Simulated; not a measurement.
# The cost of calculations on NaNH2S

NaNH2S (SMILES [NH2+]1[Na-][S]1) has 5 atoms, and is taken here as neutral and with spin multiplicity 1. A run at the CCSD(T)/def2-TZVPP level (133 basis functions) took 9.9 s, on 1 thread of an Arm Neoverse V2. Every run below took under a minute.

Neighbour distances: Na–S 2.48 Å, N–S 1.85 Å, Na–N 2.31 Å, N–H 1.02 Å. Single points, run with an electronic-structure code. Each run used 1 thread of an Arm Neoverse V2.

| Method | Basis | Energy (hartree) | Correlation energy (hartree) | HOMO–LUMO gap (eV) | Dipole (D) | Wall time | Notes |
| --- | --- | --- | --- | --- | --- | --- | --- |
| PBE0 | def2-TZVPD (136 functions) | −616.18835 | – | 3.56 | 7.24 | 3.9 s | also forces |
| CCSD(T) | def2-TZVPP (133 functions) | −615.66329 | −0.61623 | – | – | 9.9 s | 7 frozen orbitals |

No ratio is drawn from the two times, since the runs differ in settings.

The CCSD(T)/def2-TZVPP run was launched with `dft run input.yaml --threads 1 --pin off --max-ram 2610MiB --events-out events.jsonl --progress --plain --runs-dir runs`.

Times are wall-clock times, each measured once on a shared host, where other jobs can slow it. The program was a development build of December 2026, and later builds may differ in speed. Unless noted, its times include a search for a lower state from other starts. The results hold for the settings shown, and need not be converged.
